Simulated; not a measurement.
# C2H5NSi at 6 levels of theory: results, times and hardware

C2H5NSi has 9 atoms, and is taken here as neutral and with spin multiplicity 1. A run at the CCSD(T)/def2-TZVPP level (205 basis functions) took 54 s, on 2 threads of an Arm Neoverse V2. Every run below took under a minute.

Neighbour distances include: Si–N 1.63 Å, Si–C 1.85 to 2.18 Å, C–N 1.49 Å, C–C 1.57 Å. Single points, computed with an electronic-structure code. Settings: def2-TZVPP (205 functions). Each one ran with 2 threads of an Arm Neoverse V2.
- PBE-D4: 2.0 s; energy −423.13682 hartree
- r²SCAN-D4: 4.2 s; energy −423.34371 hartree
- B3LYP-D4: 2.5 s; energy −423.48081 hartree
- PBE0-D4: 2.6 s; energy −423.17032 hartree, HOMO–LUMO gap 5.50 eV
- ωB97M-V: 9.0 s; energy −423.36776 hartree
- CCSD(T) (8 frozen orbitals): 54 s; energy −422.72049 hartree, correlation energy −0.72527 hartree

At the same numerical settings on the same kind of machine, r²SCAN-D4 took about 2.1 times as long as PBE-D4, ωB97M-V about 4.5 times and CCSD(T) about 27 times.

The CCSD(T) run was launched with `dft run in.yaml --threads 2 --pin off --events-out ev --progress --plain --max-ram 4352MiB`.

Times are wall-clock times, each measured once on a host shared with other jobs, which makes it rough. The times of the program are those of a development build of December 2026. Unless noted, its times include a search for a lower state from other starts. The results hold for the settings shown, and need not be converged.
